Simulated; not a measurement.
# How long does CCSD(T) take for InHSeF2?

InHSeF2 (SMILES [F][In]([F])[SeH]) has 5 atoms, and is taken here as neutral and with spin multiplicity 1. A run at the CCSD(T)/def2-QZVPP level (315 basis functions) took 15 s, on one NVIDIA H100 GPU and 2 threads of an AMD EPYC 7R13 (Zen 3). Every run below took under a minute.

Neighbour distances: In–Se 2.46 Å, In–F 1.93 Å, Se–H 1.47 Å. Single points, computed with an electronic-structure code. Settings: core potential.

| Method | Basis | Energy (hartree) | Correlation energy (hartree) | HOMO–LUMO gap (eV) | Dipole (D) | Wall time | Hardware | Notes |
| --- | --- | --- | --- | --- | --- | --- | --- | --- |
| LDA | def2-TZVPP (174 functions) | −2787.15874 | – | 3.28 | – | 1.1 s | 2 threads, AMD EPYC 7R13 (Zen 3) |  |
| revPBE-D4 | def2-TZVPP (174 functions) | −2791.95907 | – | 3.50 | – | 1.7 s | 2 threads, AMD EPYC 7R13 (Zen 3) |  |
| B97M-V | def2-TZVPP (174 functions) | −2791.65733 | – | 3.92 | – | 7.0 s | 2 threads, AMD EPYC 7R13 (Zen 3) |  |
| r²SCAN-D4 | def2-TZVPP (174 functions) | −2792.14883 | – | 3.93 | 3.08 | 4.0 s | 2 threads, AMD EPYC 7R13 (Zen 3) | also forces |
| HF | def2-SVPD (127 functions) | −2788.16421 | – | – | 3.33 | 6.0 s | 2 threads, AMD EPYC 7R13 (Zen 3) | also forces |
| CAM-B3LYP-D4 | def2-TZVPP (174 functions) | −2792.22951 | – | 7.68 | – | 3.6 s | 2 threads, AMD EPYC 7R13 (Zen 3) |  |
| HSE06-D4 | def2-TZVPP (174 functions) | −2791.68855 | – | 4.72 | – | 3.1 s | 2 threads, AMD EPYC 7R13 (Zen 3) |  |
| PBE0-D4 | def2-TZVPP (174 functions) | −2791.69477 | – | 5.48 | – | 3.1 s | 2 threads, AMD EPYC 7R13 (Zen 3) |  |
| PBE-QIDH | def2-TZVPP (174 functions) | −2791.14739 | – | – | – | 4.8 s | 2 threads, AMD EPYC 7R13 (Zen 3) | 15 frozen orbitals |
| RPA@PBE | def2-TZVPP (174 functions) | −2790.16975 | −1.54103 | – | – | 4.6 s | 2 threads, AMD EPYC 7R13 (Zen 3) | 15 frozen orbitals |
| CCSD(T) | def2-TZVPP (174 functions) | −2789.78772 | −1.08223 | – | – | 3.9 s | 1 × NVIDIA H100 + 2 threads, AMD EPYC 7R13 (Zen 3) | 15 frozen orbitals |
| CCSD(T) | def2-QZVPP (315 functions) | −2790.35254 | −1.58779 | – | – | 15 s | 1 × NVIDIA H100 + 2 threads, AMD EPYC 7R13 (Zen 3) | 15 frozen orbitals |

At the same numerical settings on the same kind of machine, PBE0-D4/def2-TZVPP took about 2.7 times as long as LDA/def2-TZVPP, PBE-QIDH/def2-TZVPP about 4.1 times and RPA@PBE/def2-TZVPP about 4.0 times. No ratio to LDA/def2-TZVPP is drawn for r²SCAN-D4/def2-TZVPP, CCSD(T)/def2-TZVPP or CCSD(T)/def2-QZVPP, since the runs differ in hardware or settings.

The CCSD(T)/def2-QZVPP run was launched with `dft run in.yaml --threads 2 --pin off --events-out ev --progress --plain --max-ram 32768MiB --backend cuda --devices 0, --max-vram 18GiB`.

Each time is the wall time of a single run on a shared host, where other jobs can slow it. Other jobs may have used the GPU too. The times of the program are those of a development build of December 2026. Unless noted, its times include a search for a lower state from other starts. The results hold for the settings shown, and need not be converged.
